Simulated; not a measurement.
# Si2H3OCl: results and run times by method

Si2H3OCl has 7 atoms, and is taken here as neutral and with spin multiplicity 1. A run at the CCSD(T)/def2-TZVPP level (199 basis functions) needed 75 s, on 2 threads of an Arm Neoverse V2.

Neighbour distances include: Si–Cl 2.06 Å, Si–Si 2.20 Å, Si–O 2.13 Å, Si–H 1.49 Å. Single points, run with an electronic-structure code. Settings: def2-TZVPP (199 functions). Hardware for each run: 2 threads of an Arm Neoverse V2.

| Method | Energy (hartree) | Correlation energy (hartree) | HOMO–LUMO gap (eV) | Wall time | Notes |
| --- | --- | --- | --- | --- | --- |
| PBE-D4 | −1115.69448 | – | – | 2.5 s |  |
| r²SCAN-D4 | −1116.12583 | – | – | 6.0 s |  |
| B3LYP-D4 | −1116.31431 | – | – | 3.6 s |  |
| PBE0-D4 | −1115.77785 | – | 3.40 | 4.1 s |  |
| ωB97M-V | −1116.15923 | – | – | 12 s |  |
| CCSD(T) | −1114.73606 | −0.74001 | – | 75 s | 16 frozen orbitals |

With matching settings and hardware, r²SCAN-D4 took about 2.4 times as long as PBE-D4, ωB97M-V about 4.9 times and CCSD(T) about 30 times.

The CCSD(T) run was launched with `dft run in.yaml --threads 2 --pin off --events-out ev --progress --plain --max-ram 4352MiB`.

Each time is the wall time of a single run on a host shared with other jobs, which makes it rough. The program was a development build of December 2026, and later builds may differ in speed. Unless noted, its times include a search for a lower state from other starts. The results hold for the settings shown, and need not be converged.
